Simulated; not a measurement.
# Mg32NS31: results and run times by method

The system is a supercell of composition Mg32NS31 with a charge of −1 per cell. A relaxation of the atoms at the HSE06 level (64 atoms, 1×1×1 shifted k mesh) took 27 s, on one NVIDIA GB300 GPU and 8 threads of an Arm Neoverse V2. Every run below took under a minute.

Starting cell: 64 atoms, edges of 10.364 Å, angles of 90°, 17.39 Å³ per atom. Relaxation of the atoms, run with an electronic-structure code. Further output: populations and analysis of states. Settings: plane waves to 420 eV with PAW; a 1×1×1 shifted k mesh; no spin polarisation; symmetry off. HSE06 took 27 s on one NVIDIA GB300 GPU and 8 threads of an Arm Neoverse V2. Result: gap 4.34 eV.

Starting cell: 64 atoms, edges of 10.364 Å, angles of 90°, 17.39 Å³ per atom. Its atoms' positions may differ from those above. Relaxation of the atoms, computed with an electronic-structure code. Further output: populations. Settings: plane waves to 420 eV with PAW; a 1×1×1 shifted k mesh; no spin polarisation; symmetry off. PBEsol took 3.5 s on one NVIDIA GB200 GPU and 8 threads of an Arm Neoverse V2. Result: gap 3.21 eV.

The HSE06 run was launched with `dft run in.yaml --threads 8 --pin off --max-ram 118750MiB --runs-dir r --events-out ev --progress --plain --backend cuda --devices 0,`.

Each time is the wall time of a single run on a host shared with other jobs, which makes it rough. Other jobs may have used the GPU too. The times of the program are those of a development build of December 2026. Gaps lie between the cell's highest filled and lowest empty level on the k mesh. The results hold for the settings shown, and need not be converged.
